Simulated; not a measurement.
# Be31VSe32 at 2 levels of theory: results, times and hardware

The system is a supercell of composition Be31VSe32 with a charge of +2 per cell. A run at the HSE06 level (64 atoms, 1×1×1 shifted k mesh) took 48 s, on one NVIDIA GB200 GPU and 8 threads of an Arm Neoverse V2. Every run below took under a minute.

Cell: 64 atoms, edges of 10.258 Å, angles of 90°, 16.86 Å³ per atom. Single point with forces, populations and analysis of states, computed with an electronic-structure code. Settings: plane waves to 420 eV with PAW; a 1×1×1 shifted k mesh; spin-polarised; symmetry off. HSE06 took 48 s on one NVIDIA GB200 GPU and 8 threads of an Arm Neoverse V2. Result: largest force 0.102 eV/Å.

At one k point in this cell, the results of HSE06 may be off.

Starting cell: 64 atoms, edges of 10.258 Å, angles of 90°, 16.86 Å³ per atom. Its atoms' positions may differ from those above. Relaxation of the atoms, run with an electronic-structure code. Further output: populations. Settings: plane waves to 420 eV with PAW; a 1×1×1 shifted k mesh; spin-polarised; symmetry off. PBEsol took 10 s on one NVIDIA GB200 GPU and 8 threads of an Arm Neoverse V2. Result: gap 0.06 eV, net moment 1.00 μB.

The HSE06 run was launched with `dft run in.yaml --threads 8 --pin off --max-ram 118750MiB --runs-dir r --events-out ev --progress --plain --backend cuda --devices 0, --max-vram 170GiB`.

Each time is the wall time of a single run on a host shared with other jobs, which makes it rough. Other jobs may have used the GPU too. The program was a development build of December 2026, and later builds may differ in speed. With spin, its times can include a search for a lower state. Gaps lie between the cell's highest filled and lowest empty level on the k mesh. Results belong to these settings; their convergence is not shown here.
